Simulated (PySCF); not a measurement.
Timings for C6H12O2: OPBE and PBE0

C6H12O2 (SMILES CCC(C)COC=O) has 20 atoms, and is taken here as neutral and with spin multiplicity 1. An NMR calculation at the PBE0/pcSseg-1 level (196 basis functions) finished in 27 s in PySCF, on 1 thread of an AMD EPYC 7B13 (Zen 3). Every run below took under a minute.

Neighbour distances: C–O 1.20 to 1.43 Å, C–C 1.52 to 1.53 Å, C–H 1.09 to 1.10 Å. NMR calculations, computed with PySCF 2.14.0 (with in-house routines). Settings: pcSseg-1 (196 functions); density fitting.

Method  Mean C shielding (ppm)  Mean H shielding (ppm)  HOMO–LUMO gap (eV)  Wall time  Hardware                                       Notes
OPBE    133.6                   29.44                   5.68                37 s       1 thread, Intel Xeon 6975P-C (Granite Rapids)  also fields on a grid
PBE0    130.7                   29.51                   8.47                27 s       1 thread, AMD EPYC 7B13 (Zen 3)                also field gradients

No cost ratio is given, since the runs differ in hardware and settings.

Times are wall-clock times, each measured once on a shared host, where other jobs can slow it. The results hold for the settings shown, and need not be converged.
